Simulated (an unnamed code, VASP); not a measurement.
# RuSeS: PBEsol and r²SCAN

The system is a crystal of composition RuSeS. A relaxation of cell and atoms at the r²SCAN+rVV10 level (12 atoms, 4×4×4 k mesh) took 61 s in the unnamed code, on 4 threads of an Arm Neoverse V1.

Starting cell: 12 atoms, space group P2_13, edges of 5.750 Å, angles of 90°, 15.84 Å³ per atom. Relaxation of cell and atoms, run with the unnamed code. Settings: plane waves to 500 eV with PAW; a 4×4×4 k mesh; no spin polarisation. r²SCAN+rVV10 took 61 s on 4 threads of an Arm Neoverse V1. Result: relaxed volume 16.14 Å³/atom, gap 0.63 eV.

The cell is the same as at the start above. Single point with forces and stress, run with VASP 6.6.1. Settings: plane waves to 500 eV with PAW (Ru_pv, S, Se); a 4×4×4 k mesh; no spin polarisation; PBEsol, with 1 MPI rank on an AMD EPYC (Zen 5). Result: gap 0.32 eV, pressure 0.1 GPa, largest force 0.006 eV/Å.

The r²SCAN+rVV10 run was launched with `dft run input.yaml --threads 4 --pin off --max-ram 4608MiB --backend cpu --events-out ev --progress --plain --runs-dir out`.

Each time is the wall time of a single run on a shared host, where other jobs can slow it. The unnamed code was a development build of December 2026, and later builds may differ in speed. Gaps are read on the k mesh, which can miss the band edges. The results hold for the settings shown, and need not be converged.
